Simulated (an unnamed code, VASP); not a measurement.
# What r²SCAN cost for Gd2CoSi2

The system is a crystal of composition Gd2CoSi2. A relaxation at fixed volume at the r²SCAN level (10 atoms, 6×6×4 k mesh) finished in 7.8 min in the unnamed code, on 4 threads of an Intel Xeon 6975P-C (Granite Rapids).

Starting cell: 10 atoms, space group C2/m, edges of 5.730, 5.730 and 10.066 Å, angles of 117.5°, 117.5° and 42.3°, 19.32 Å³ per atom. Relaxation at fixed volume, run with the unnamed code. Further output: populations. Settings: plane waves to 500 eV with PAW; a 6×6×4 k mesh; spin-polarised. r²SCAN took 7.8 min on 4 threads of an Intel Xeon 6975P-C (Granite Rapids). Result: no gap, net moment 28.11 μB.

Another cell: 10 atoms, space group C2/m, edges of 5.738, 5.738 and 10.072 Å, angles of 117.3°, 117.3° and 42.3°, 19.43 Å³ per atom. Single point with forces, stress, populations and fields on a grid, computed with VASP 6.6.1. Settings: plane waves to 600 eV with PAW (Co, Gd, Si); a 4×4×2 k mesh; spin-polarised; PBE+U (U = 6 eV on Gd) with 1 MPI rank on an Intel Xeon Platinum 8375C (Ice Lake). Result: no gap, pressure 0.3 GPa, largest force 0.075 eV/Å, net moment 1.22 μB.

The r²SCAN run was launched with `dft run input.yaml --threads 4 --pin off --max-ram 8192MiB --backend cpu --events-out ev --progress --plain --runs-dir out`.

Times are wall-clock times, each measured once on a host shared with other jobs, which makes it rough. The unnamed code was a development build of December 2026, and later builds may differ in speed. With spin, its times can include a search for a lower state. Some runs may not have reached the lowest state. The results hold for the settings shown, and need not be converged.
